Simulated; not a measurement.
# What PBE and r²SCAN cost for ZrCrC5

The system is a crystal of composition ZrCrC5. A run at the r²SCAN level (7 atoms, 12×8×6 k mesh) finished in 7.7 min, on 1 thread of an Intel Xeon at 2.5 GHz (Skylake/Cascade Lake). Every run below took under ten minutes.

Cell: 7 atoms, space group Pmm2, edges of 2.672, 4.253 and 6.101 Å, angles of 90°, 9.90 Å³ per atom. Single points with forces, stress and populations, run with an electronic-structure code. Settings: a 12×8×6 k mesh; spin-polarised. Each one ran with 1 thread of an Intel Xeon at 2.5 GHz (Skylake/Cascade Lake).

| Method | Basis | Gap (eV) | Pressure (GPa) | Largest force (eV/Å) | Net moment (μB) | Wall time | Notes |
| --- | --- | --- | --- | --- | --- | --- | --- |
| PBE | PAW, 420 eV | none | 0.0 | 0.004 | 1.44 | 9.6 min | also bands on a path, DOS, Bader charges and fields on a grid |
| r²SCAN | PAW, 500 eV | none | −1.3 | 0.103 | 1.64 | 7.7 min |  |

No cost ratio is given, since the runs differ in settings.

The r²SCAN run was launched with `dft run input.yaml --threads 1 --pin off --max-ram 2560MiB --backend cpu --events-out ev --progress --plain --runs-dir out`.

Each time is the wall time of a single run on a shared host, where other jobs can slow it. The times of the program are those of a development build of December 2026. With spin, its times can include a search for a lower state. Some runs may not have reached the lowest state. Results belong to these settings; their convergence is not shown here.
